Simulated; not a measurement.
# C2H8O2Zr: results and run times by method

C2H8O2Zr has 13 atoms, and is taken here as neutral and with spin multiplicity 1. A run at the r²SCAN-D4/def2-SVP level (127 basis functions) finished in 3.6 s, on 2 threads of an Arm Neoverse V1. Every run below took under ten seconds.

Neighbour distances include: Zr–O 2.36 Å, Zr–C 2.29 Å, C–O 1.47 Å, C–C 1.52 Å. Single points, run with an electronic-structure code. Hardware for each run: 2 threads of an Arm Neoverse V1.
- r²SCAN-D4 (def2-SVP, 127 functions; no search from other starts; core potential): 3.6 s; energy −278.15516 hartree, HOMO–LUMO gap 3.66 eV
- HF (STO-3G, 55 functions): 0.50 s; energy −3730.35865 hartree

No ratio is drawn from the two times, since the runs differ in settings.

The r²SCAN-D4/def2-SVP run was launched with `dft run input.yaml --threads 2 --pin off --max-ram 6090MiB --events-out events.jsonl --progress --plain --runs-dir runs`.

Each time is the wall time of a single run on a host shared with other jobs, which makes it rough. The times of the program are those of a development build of December 2026. Unless noted, its times include a search for a lower state from other starts. Results belong to these settings; their convergence is not shown here.
